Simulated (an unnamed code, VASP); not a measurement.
# PbS: results and run times by method

The system is a slab of composition PbS. A run at the HSE06 level (2 atoms, 6×6×1 k mesh) took 41 s in the unnamed code, on one NVIDIA H100 GPU and 2 threads of an AMD EPYC 7R13 (Zen 3).

Cell: 2 atoms, edges of 3.898, 3.898 and 26.667 Å, angles of 90°, 90° and 120°. Single points with forces, stress and bands on a path, computed with the unnamed code. Settings: no spin polarisation.

| Method | Basis | k mesh | Gap (eV) | Largest force (eV/Å) | Wall time | Hardware | Notes |
| --- | --- | --- | --- | --- | --- | --- | --- |
| PBE | PAW, 420 eV | 12×12×1 | 2.17 | 0.214 | 6.6 s | 2 threads, AMD EPYC 7R13 (Zen 3) |  |
| r²SCAN | PAW, 500 eV | 12×12×1 | 2.58 | 0.002 | 13 s | 2 threads, AMD EPYC 7R13 (Zen 3) |  |
| HSE06 | PAW, 420 eV | 6×6×1 | 2.92 | 0.135 | 41 s | 1 × NVIDIA H100 + 2 threads, AMD EPYC 7R13 (Zen 3) |  |
| PBE0 | PAW, 420 eV | 6×6×1 | 3.61 | 0.153 | 58 s | 1 × NVIDIA H100 + 2 threads, AMD EPYC 7R13 (Zen 3) | also fields on a grid |
| r²SCAN0 | PAW, 500 eV | 6×6×1 | 3.86 | 0.261 | 38 s | 1 × NVIDIA H100 + 2 threads, AMD EPYC 7R13 (Zen 3) | also fields on a grid |

No ratio to PBE is drawn for the higher levels, since the runs differ in hardware or settings.

Another structure of this composition, at the start: 2 atoms, edges of 3.958, 3.958 and 24.600 Å, angles of 90°, 90° and 120°. Relaxations of the atoms and part of the cell, computed with the unnamed code. Settings: a 6×6×1 k mesh; no spin polarisation. Each one ran with one NVIDIA H100 GPU and 2 threads of an AMD EPYC 7R13 (Zen 3).

| Method | Basis | Gap (eV) | Wall time | Notes |
| --- | --- | --- | --- | --- |
| LDA | PAW, 420 eV | 2.41 | 13 s | also fields on a grid |
| r²SCAN | PAW, 500 eV | 2.58 | 48 s |  |

No ratio is drawn from the two times, since the runs differ in settings.

Cell: 2 atoms, edges of 3.898, 3.898 and 26.667 Å, angles of 90°, 90° and 120°. Single points with forces and stress, run with VASP 6.6.1. Settings: no spin polarisation.

| Method | Basis | k mesh | Gap (eV) | Largest force (eV/Å) | Hardware | Notes |
| --- | --- | --- | --- | --- | --- | --- |
| PBE | PAW (Pb_d, S), 400 eV | 12×12×1 | 2.17 | 0.220 | 1 MPI rank, AMD EPYC (Zen 3) |  |
| r²SCAN | PAW (Pb_d, S), 440 eV | 12×12×1 | 2.57 | 0.022 | 1 MPI rank, AMD EPYC (Zen 3) | also fields on a grid |
| r²SCAN0 | PAW (Pb_d, S), 440 eV | 6×6×1 | 3.87 | 0.238 | 1 MPI rank, Intel Xeon | also fields on a grid |

The starting cell is the same as just above. Relaxation of the atoms and part of the cell, run with the unnamed code. Settings: plane waves to 420 eV with PAW; a 6×6×1 k mesh; no spin polarisation. HSE06 took 1.9 min on one NVIDIA H100 GPU and 2 threads of an AMD EPYC 7R13 (Zen 3). Result: gap 2.86 eV.

Each step of the r²SCAN0 (VASP) run was launched with `mpirun -np 1 vasp_std > vasp.out`.

Each time is the wall time of a single run on a shared host, where other jobs can slow it. Other jobs may have used the GPU too. The unnamed code was a development build of December 2026, and later builds may differ in speed. Gaps lie between the cell's highest filled and lowest empty level on the k mesh. Results belong to these settings; their convergence is not shown here.
